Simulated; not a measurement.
What wPBEh and PBE0 cost for GeN3H6Cl

GeN3H6Cl has 11 atoms, and is taken here with a charge of +1 and with spin multiplicity 2. A run at the PBE0/def2-SVPD level (173 basis functions) needed 20 s, on 2 threads of an AMD EPYC 9R45 (Zen 5). Every run below took under a minute.

Neighbour distances: Ge–Cl 2.18 Å, Ge–N 1.80 to 1.82 Å, N–H 1.02 Å. Single point, computed with an electronic-structure code. Settings: def2-SVPD (173 functions); unrestricted. PBE0 took 20 s on 2 threads of an AMD EPYC 9R45 (Zen 5). Result: energy −2703.72263 hartree.

Another geometry was used too. Neighbour distances: Ge–Cl 2.03 Å, Ge–N 1.83 to 1.89 Å, N–H 0.69 to 1.25 Å. The geometry need not be a minimum. Single point with forces, computed with an electronic-structure code. Settings: def2-SVP (122 functions); unrestricted. wPBEh took 12 s on 4 threads of an Intel Xeon Platinum 8375C (Ice Lake). Result: energy −2703.41026 hartree.

The PBE0/def2-SVPD run was launched with:
    dft run input.yaml --threads 2 --pin off --max-ram 5220MiB --events-out events.jsonl --progress --plain --runs-dir runs

Each time is the wall time of a single run on a shared host, where other jobs can slow it. The times of the program are those of a development build of December 2026. Unless noted, its times include a search for a lower state from other starts. The results hold for the settings shown, and need not be converged.
